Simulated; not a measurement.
# The cost of calculations on CBInO

CBInO (SMILES [B]1=[C]2[O][In]12) has 4 atoms, and is taken here as neutral and with spin multiplicity 1. A run at the r²SCAN-D4/def2-SVP level (68 basis functions) needed 4.2 s, on 1 thread of an Arm Neoverse N1. Every run below took under ten seconds.

Neighbour distances include: In–O 2.31 Å, In–C 2.51 Å, In–B 2.61 Å, C–O 1.26 Å. Single points, computed with an electronic-structure code. Each run used 1 thread of an Arm Neoverse N1.

| Method | Basis | Energy (hartree) | Wall time | Notes |
| --- | --- | --- | --- | --- |
| r²SCAN-D4 | def2-SVP (68 functions) | −328.03837 | 4.2 s | no search from other starts; core potential |
| HF | STO-3G (42 functions) | −5818.22693 | 1.9 s |  |

No ratio is drawn from the two times, since the runs differ in settings.

The r²SCAN-D4/def2-SVP run was launched with `dft run input.yaml --threads 1 --pin off --max-ram 2610MiB --events-out events.jsonl --progress --plain --runs-dir runs`.

Each time is the wall time of a single run on a host shared with other jobs, which makes it rough. The times of the program are those of a development build of December 2026. Unless noted, its times include a search for a lower state from other starts. The results hold for the settings shown, and need not be converged.
